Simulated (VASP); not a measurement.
# Y3Rh: results and run times by method

The system is a periodic cell of composition Y3Rh. A run at the r²SCAN level (4 atoms, 2×2×2 shifted k mesh) needed 55 s in VASP, with 1 MPI rank on an Intel Xeon. Every run below took under a minute.

Cell: 4 atoms, space group P1, edges of 4.342, 4.602 and 4.689 Å, angles of 87.7°, 89.9° and 86°, 23.35 Å³ per atom. Single points with forces and stress, run with VASP 6.6.1. Settings: a 2×2×2 shifted k mesh; no spin polarisation.

| Method | Basis | Pressure (GPa) | Largest force (eV/Å) | Wall time | Hardware | Notes |
| --- | --- | --- | --- | --- | --- | --- |
| PBE | PAW (Rh_pv, Y_sv), 500 eV | 4.7 | 1.473 | 41 s | 1 MPI rank, Intel Xeon Platinum 8481C (Sapphire Rapids) | also fields on a grid |
| r²SCAN | PAW (Rh_pv, Y_sv), 550 eV | 4.4 | 1.541 | 55 s | 1 MPI rank, Intel Xeon |  |

No ratio is drawn from the two times, since the runs differ in hardware and settings. The forces show that the atoms are well away from equilibrium. The time of r²SCAN includes a first step with PBE, which took 15 s.

Each step of the r²SCAN run was launched with `mpirun -np 1 vasp_std > vasp.out`.

Each time is the wall time of a single run on a host shared with other jobs, which makes it rough. The 2×2×2 mesh is coarse, and a denser one would cost more. The results hold for the settings shown, and need not be converged.
